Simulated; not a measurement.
# How long does PBE0 take for B9H10SCl?

B9H10SCl has 21 atoms, and is taken here as neutral and with spin multiplicity 3, which need not be its ground state. A run at the PBE0-D4/def2-TZVP level (413 basis functions) finished in 11 s, on one NVIDIA H100 GPU and 2 threads of an AMD EPYC 7R13 (Zen 3).

Neighbour distances: B–Cl 1.78 Å, B–S 1.88 to 1.98 Å, B–B 1.73 to 1.92 Å, B–H 1.20 to 1.37 Å. Single points, computed with an electronic-structure code. Settings: def2-TZVP (413 functions); unrestricted; no search from other starts; density fitting. Each run used one NVIDIA H100 GPU and 2 threads of an AMD EPYC 7R13 (Zen 3).

| Method | Energy (hartree) | Wall time | Notes |
| --- | --- | --- | --- |
| PBE-D4 | −1087.51419 | 7.5 s | started from an earlier run |
| r²SCAN-D4 | −1088.02616 | 9.0 s | started from an earlier run |
| PBE0-D4 | −1087.63967 | 11 s |  |

No ratio to PBE-D4 is drawn for r²SCAN-D4 or PBE0-D4, because of different settings or a start from an earlier run.

The PBE0-D4 run was launched with `dft run in.yaml --threads 2 --pin off --events-out ev --progress --plain --max-ram 32768MiB --backend cuda --devices 0, --max-vram 18GiB`.

Each time is the wall time of a single run on a shared host, where other jobs can slow it. Other jobs may have used the GPU too. The program was a development build of December 2026, and later builds may differ in speed. The results hold for the settings shown, and need not be converged.
